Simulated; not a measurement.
Timings for GaSnH5O2: HF and r²SCAN

GaSnH5O2 has 9 atoms, and is taken here as neutral and with spin multiplicity 1. A run at the r²SCAN-D4/def2-SVP level (111 basis functions) needed 2.4 s, on 2 threads of an Arm Neoverse V1. Every run below took under ten seconds.

Neighbour distances: Sn–O 2.31 to 2.32 Å, Ga–O 2.11 Å, Sn–H 1.92 Å, O–H 0.96 Å. No bond of normal length joins GaSnH3O2, H and H, which come within 0.83 Å. Single points, run with an electronic-structure code. Each one ran with 2 threads of an Arm Neoverse V1.

Method     Basis                     Energy (hartree)  Wall time  Notes
r²SCAN-D4  def2-SVP (111 functions)  −2292.26707       2.4 s      no search from other starts; core potential
HF         STO-3G (60 functions)     −8014.65998       2.5 s

No ratio is drawn from the two times, since the runs differ in settings.

The r²SCAN-D4/def2-SVP run was launched with:
    dft run input.yaml --threads 2 --pin off --max-ram 4350MiB --events-out events.jsonl --progress --plain --runs-dir runs

Each time is the wall time of a single run on a shared host, where other jobs can slow it. The program was a development build of December 2026, and later builds may differ in speed. Unless noted, its times include a search for a lower state from other starts. The results hold for the settings shown, and need not be converged.
